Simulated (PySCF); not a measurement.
# The cost of calculations on C8H9N

C8H9N (SMILES C=Nc1ccccc1C) has 18 atoms, and is taken here as neutral and with spin multiplicity 1. An NMR calculation at the PBE0/pcSseg-1 level (198 basis functions) needed 26 s in PySCF, on 1 thread of an Arm Neoverse V2.

Neighbour distances: C–N 1.25 to 1.39 Å, C–C 1.38 to 1.50 Å, C–H 1.08 to 1.09 Å. NMR calculations, computed with PySCF 2.14.0 (with in-house routines). Settings: density fitting. Each run used 1 thread of an Arm Neoverse V2.

| Method | Basis | Mean C shielding (ppm) | Mean H shielding (ppm) | HOMO–LUMO gap (eV) | Wall time | Notes |
| --- | --- | --- | --- | --- | --- | --- |
| LDA | cc-pVDZ (171 functions) | 77.6 | 25.62 | 3.32 | 35 s |  |
| PBE0 | pcSseg-1 (198 functions) | 63.5 | 25.94 | 5.43 | 26 s | also field gradients |

No cost ratio is given, since the runs differ in settings.

Each time is the wall time of a single run on a host shared with other jobs, which makes it rough. Results belong to these settings; their convergence is not shown here.
